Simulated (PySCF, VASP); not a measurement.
# The cost of calculations on KF

The system is KF in a periodic box. A run at the G₀W₀@PBE0 level (2 atoms, 1×1×1 k mesh) needed 7.7 s in PySCF, on 2 threads of an Intel Xeon at 2.7 GHz, building on an earlier run.

Cell: 2 atoms, edges of 11.000, 10.000 and 10.000 Å, angles of 90°. Single points, computed with PySCF 2.14.0. Settings: Gaussian basis def2-svp (all-electron); a 1×1×1 k mesh; no spin polarisation; integrals read from an earlier run. Each run used 2 threads of an Intel Xeon at 2.7 GHz.

| Method | Gap (eV) | Correlation energy (eV/atom) | Wall time | Notes |
| --- | --- | --- | --- | --- |
| RPA@PBE | – | −4.798 | 12 s | 6 frozen bands; time includes a second solve with a finite-size correction |
| G₀W₀@PBE0 | 7.29 | – | 7.7 s | 6 frozen bands |

No cost ratio is given, because of a start from an earlier run. The 7.29 eV of G₀W₀@PBE0 is a quasiparticle gap; its starting point has 4.66 eV.

Cell: 2 atoms, edges of 11.000, 10.000 and 10.000 Å, angles of 90°. Its atoms' positions may differ from those above. Single point with forces and stress, computed with VASP 6.6.1. Settings: plane waves to 520 eV with PAW (F, K_sv); a 1×1×1 k mesh; no spin polarisation. PBE result: gap 3.48 eV, largest force 0.011 eV/Å.

The G₀W₀@PBE0 run was launched with `OMP_NUM_THREADS=2 python -u run.py > log`.

Each time is the wall time of a single run on a host shared with other jobs, which makes it rough. Gaps lie between the cell's highest filled and lowest empty level on the k mesh. Results belong to these settings; their convergence is not shown here.
